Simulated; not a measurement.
# BH3OCl at 6 levels of theory: results, times and hardware

BH3OCl has 6 atoms, and is taken here with a charge of +1 and with spin multiplicity 1. A run at the CCSD(T)/def2-TZVPP level (146 basis functions) finished in 11 s, on 2 threads of an Arm Neoverse V2.

Neighbour distances: B–Cl 2.27 Å, B–O 1.53 Å, Cl–H 1.29 Å, O–H 0.98 Å. Single points, run with an electronic-structure code. Settings: def2-TZVPP (146 functions). Each run used 2 threads of an Arm Neoverse V2.
- PBE-D4: 0.95 s; energy −561.43178 hartree
- r²SCAN-D4: 2.0 s; energy −561.65160 hartree
- B3LYP-D4: 1.1 s; energy −561.76474 hartree
- PBE0-D4: 1.1 s; energy −561.47097 hartree, HOMO–LUMO gap 5.49 eV
- ωB97M-V: 3.7 s; energy −561.68065 hartree
- CCSD(T) (7 frozen orbitals): 11 s; energy −561.06195 hartree, correlation energy −0.58418 hartree

On like hardware and at like settings, ωB97M-V took about 1.9 times as long as r²SCAN-D4, and CCSD(T) about 5.3 times.

The CCSD(T) run was launched with `dft run in.yaml --threads 2 --pin off --events-out ev --progress --plain --max-ram 4352MiB`.

Each time is the wall time of a single run on a shared host, where other jobs can slow it. The times of the program are those of a development build of December 2026. Unless noted, its times include a search for a lower state from other starts. The results hold for the settings shown, and need not be converged.
